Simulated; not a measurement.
# What LDA and r²SCAN cost for Fe16

The system is an interface cell of composition Fe16. A relaxation of the atoms and part of the cell at the r²SCAN+rVV10 level (16 atoms, 10×7×3 k mesh) finished in 17 min, on 4 threads of an Arm Neoverse V2.

Starting cell: 16 atoms, edges of 2.475, 4.041 and 19.158 Å, angles of 90°. Relaxation of the atoms and part of the cell, run with an electronic-structure code. Further output: populations. Settings: plane waves to 500 eV with PAW (an earlier set); a 10×7×3 k mesh; spin-polarised. r²SCAN+rVV10 took 17 min on 4 threads of an Arm Neoverse V2. Result: no gap, net moment 43.02 μB.

Another structure of this composition, at the start: 16 atoms, edges of 2.382, 3.890 and 18.084 Å, angles of 90°. Relaxation of the atoms and part of the cell, run with an electronic-structure code. Further output: populations and fields on a grid. Settings: plane waves to 420 eV with PAW (an earlier set); a 14×10×4 k mesh; spin-polarised. LDA took 19 min on 4 threads of an Intel Xeon Platinum 8488C (Sapphire Rapids). Result: no gap, net moment 31.06 μB.

The r²SCAN+rVV10 run was launched with `dft run input.yaml --threads 4 --pin off --max-ram 12288MiB --backend cpu --events-out ev --progress --plain --runs-dir out`.

Each time is the wall time of a single run on a host shared with other jobs, which makes it rough. The times of the program are those of a development build of December 2026. With spin, its times can include a search for a lower state. Some runs may not have reached the lowest state. Results belong to these settings; their convergence is not shown here.
